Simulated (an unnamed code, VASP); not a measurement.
# Timings for Sr3CaTi4O12: HSE06

The system is a periodic cell of composition Sr3CaTi4O12. A run at the HSE06 level (40 atoms, 1×1×1 shifted k mesh) finished in 24 s in the unnamed code, on one NVIDIA H100 GPU and 2 threads of an AMD EPYC 7R13 (Zen 3).

Cell: 40 atoms, space group P1, edges of 7.746 Å, angles of 90°, 11.62 Å³ per atom. Single point with forces, populations and analysis of states, run with the unnamed code. Settings: plane waves to 420 eV with PAW; a 1×1×1 shifted k mesh; no spin polarisation; symmetry off. HSE06 took 24 s on one NVIDIA H100 GPU and 2 threads of an AMD EPYC 7R13 (Zen 3). Result: gap 4.51 eV, largest force 0.132 eV/Å.

The cell is the same as above. Single point with forces, stress and fields on a grid, computed with VASP 6.6.1. Settings: plane waves to 600 eV with PAW (Ca_sv, O, Sr_sv, Ti_sv); a 1×1×1 shifted k mesh; no spin polarisation; symmetry off; PBEsol with 1 MPI rank on an AMD EPYC 7R13 (Zen 3). Result: gap 2.80 eV, pressure 0.5 GPa, largest force 0.128 eV/Å.

The HSE06 run was launched with `dft run in.yaml --threads 2 --pin off --max-ram 30400MiB --runs-dir r --events-out ev --progress --plain --backend cuda --devices 0, --max-vram 18GiB`.

Each time is the wall time of a single run on a host shared with other jobs, which makes it rough. Other jobs may have used the GPU too. The unnamed code was a development build of December 2026, and later builds may differ in speed. Gaps are read on the k mesh, which can miss the band edges. The 1×1×1 mesh is coarse, and a denser one would cost more. The results hold for the settings shown, and need not be converged.
